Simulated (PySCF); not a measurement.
What CAM-B3LYP and PBE0 cost for C7H13Al

C7H13Al (SMILES CC#[C][AlH][C](C)(C)C) has 21 atoms, and is taken here as neutral and with spin multiplicity 1. An NMR calculation at the PBE0/pcSseg-1 level (208 basis functions) needed 26 s in PySCF, on 1 thread of an Intel Xeon 6975P-C (Granite Rapids). Every run below took under a minute.

Neighbour distances: Al–C 1.91 to 1.98 Å, C–C 1.23 to 1.53 Å, Al–H 1.59 Å, C–H 1.10 to 1.11 Å. TDDFT calculation with polarisability, run with PySCF 2.14.0 (with in-house routines). Settings: def2-SVPD (268 functions); density fitting; continuum solvent, acetone. CAM-B3LYP (6 singlets) took 48 s on 1 thread of an Intel Xeon 6975P-C (Granite Rapids). Result: lowest singlet excitation 4.61 eV, HOMO–LUMO gap 7.93 eV.

The geometry is the same as above. NMR calculation, run with PySCF 2.14.0 (with in-house routines). Settings: pcSseg-1 (208 functions); density fitting; continuum solvent, water. PBE0 took 26 s on 1 thread of an Intel Xeon 6975P-C (Granite Rapids). Result: mean C shielding 138.7 ppm, mean H shielding 29.73 ppm, HOMO–LUMO gap 5.67 eV.

Times are wall-clock times, each measured once on a host shared with other jobs, which makes it rough. Results belong to these settings; their convergence is not shown here.
